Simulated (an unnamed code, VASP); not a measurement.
How long does PBE0 take for YTl?

The system is a crystal of composition YTl. A run at the PBE0 level (2 atoms, 4×4×4 k mesh) needed 6.0 min in VASP, with 1 MPI rank on an Intel Xeon Platinum 8488C (Sapphire Rapids).

Cell: 2 atoms, space group Pm-3m, edges of 3.751 Å, angles of 90°, 26.39 Å³ per atom. Single points, computed with VASP 6.6.1. Settings: no spin polarisation.

Method  Basis                     k mesh    Gap (eV)  Pressure (GPa)  Wall time  Hardware                                                 Notes
PBE     PAW (Tl_d, Y_sv), 520 eV  11×11×11  none      2.3             31 s       1 MPI rank, AMD EPYC 7R13 (Zen 3)                        also fields on a grid
r²SCAN  PAW (Tl_d, Y_sv), 550 eV  14×14×14  none      1.5             4.6 min    1 MPI rank, AMD EPYC (Zen 5)
PBE0    PAW (Tl, Y_sv), 500 eV    4×4×4     none      2.0             6.0 min    1 MPI rank, Intel Xeon Platinum 8488C (Sapphire Rapids)  PRECFOCK = Fast; also field gradients

No ratio to PBE is drawn for r²SCAN or PBE0, since the runs differ in hardware and settings. The times of r²SCAN and PBE0 include a first step with PBE, which took 59 s and 11 s.

The starting cell is the same as above. Relaxations of cell and atoms, computed with the unnamed code. Settings: a 12×12×12 k mesh; no spin polarisation. Hardware for each run: 1 thread of an Arm Neoverse V1.

Method  Basis        Relaxed volume (Å³/atom)  Gap (eV)
PBE     PAW, 420 eV  27.49                     none
r²SCAN  PAW, 500 eV  27.05                     none

Each step of the PBE0 run was launched with:
    mpirun -np 1 vasp_std > vasp.out

Times are wall-clock times, each measured once on a host shared with other jobs, which makes it rough. The unnamed code was a development build of December 2026. Results belong to these settings; their convergence is not shown here.
